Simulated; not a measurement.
Timings for Hg3Cd: PBE and r²SCAN

The system is a crystal of composition Hg3Cd. A relaxation of cell and atoms at the r²SCAN level (4 atoms, 16×16×16 k mesh) took 17 min, on 1 thread of an Arm Neoverse V1.

Starting cell: 4 atoms, space group I4/mmm, edges of 6.176 Å, angles of 139.1°, 139.1° and 59.3°, 25.03 Å³ per atom. Relaxations of cell and atoms, run with an electronic-structure code. Settings: a 16×16×16 k mesh; no spin polarisation. Hardware for each run: 1 thread of an Arm Neoverse V1.

Method  Basis        Relaxed volume (Å³/atom)  Gap (eV)  Wall time  Notes
PBE     PAW, 420 eV  26.38                     none      6.7 min
r²SCAN  PAW, 500 eV  24.95                     none      17 min     also fields on a grid

No ratio is drawn from the two times, since the runs differ in settings.

The r²SCAN run was launched with:
    dft run input.yaml --threads 1 --pin off --max-ram 3072MiB --backend cpu --events-out ev --progress --plain --runs-dir out

Times are wall-clock times, each measured once on a shared host, where other jobs can slow it. The times of the program are those of a development build of December 2026. Results belong to these settings; their convergence is not shown here.
